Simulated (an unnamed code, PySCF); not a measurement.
The cost of calculations on C3H4ClN3

C3H4ClN3 (SMILES Cn1ncc(Cl)n1) has 11 atoms, and is taken here as neutral and with spin multiplicity 1. An NMR calculation at the PBE0/pcSseg-1 level (146 basis functions) finished in 18 s in PySCF, on 1 thread of an Arm Neoverse V1.

Neighbour distances include: C–Cl 1.69 Å, N–N 1.31 Å, C–N 1.32 to 1.43 Å, C–C 1.40 Å. NMR calculations, computed with PySCF 2.14.0 (with in-house routines). Settings: density fitting. Each one ran with 1 thread of an Arm Neoverse V1.

Method  Basis                      Mean C shielding (ppm)  Mean H shielding (ppm)  HOMO–LUMO gap (eV)  Wall time  Notes
PW91    6-31++G** (154 functions)  92.8                    26.83                   4.90                24 s
PBE0    pcSseg-1 (146 functions)   78.0                    26.71                   7.12                18 s       also field gradients and fields on a grid
X3LYP   pcSseg-1 (146 functions)   72.0                    26.85                   6.80                14 s       also field gradients

No ratio to PW91/6-31++G** is drawn for PBE0/pcSseg-1 or X3LYP/pcSseg-1, since the runs differ in settings.

Neighbour distances include: C–Cl 1.69 Å, N–N 1.31 Å, C–N 1.32 to 1.43 Å, C–C 1.40 Å. Single point, computed with the unnamed code. Settings: def2-SVP (122 functions); no search from other starts. r²SCAN-D4 result: energy −740.60921 hartree.

The r²SCAN-D4/def2-SVP run was launched with:
    dft run input.yaml --threads 2 --pin off --max-ram 4350MiB --events-out events.jsonl --progress --plain --runs-dir runs

Times are wall-clock times, each measured once on a host shared with other jobs, which makes it rough. Results belong to these settings; their convergence is not shown here.
